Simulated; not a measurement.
# How long does r²SCAN take for MoPd2?

The system is a crystal of composition MoPd2. A relaxation of cell and atoms at the r²SCAN level (3 atoms, 20×20×20 k mesh) needed 3.1 min, on 4 threads of an Intel Xeon Platinum 8375C (Ice Lake). Every run below took under ten minutes.

Starting cell: 3 atoms, space group Immm, edges of 4.764 Å, angles of 146.5°, 131.1° and 60.6°, 14.86 Å³ per atom. Relaxations of cell and atoms, run with an electronic-structure code. Settings: no spin polarisation.

| Method | Basis | k mesh | Relaxed volume (Å³/atom) | Gap (eV) | Wall time | Hardware |
| --- | --- | --- | --- | --- | --- | --- |
| PBE | PAW, 420 eV | 18×18×18 | 15.12 | none | 8.5 min | 1 thread, Intel Xeon at 2.5 GHz (Skylake/Cascade Lake) |
| r²SCAN | PAW, 500 eV | 20×20×20 | 14.80 | none | 3.1 min | 4 threads, Intel Xeon Platinum 8375C (Ice Lake) |

No cost ratio is given, since the runs differ in hardware and settings.

The r²SCAN run was launched with `dft run input.yaml --threads 4 --pin off --max-ram 10240MiB --backend cpu --events-out ev --progress --plain --runs-dir out`.

Times are wall-clock times, each measured once on a shared host, where other jobs can slow it. The program was a development build of December 2026, and later builds may differ in speed. Results belong to these settings; their convergence is not shown here.
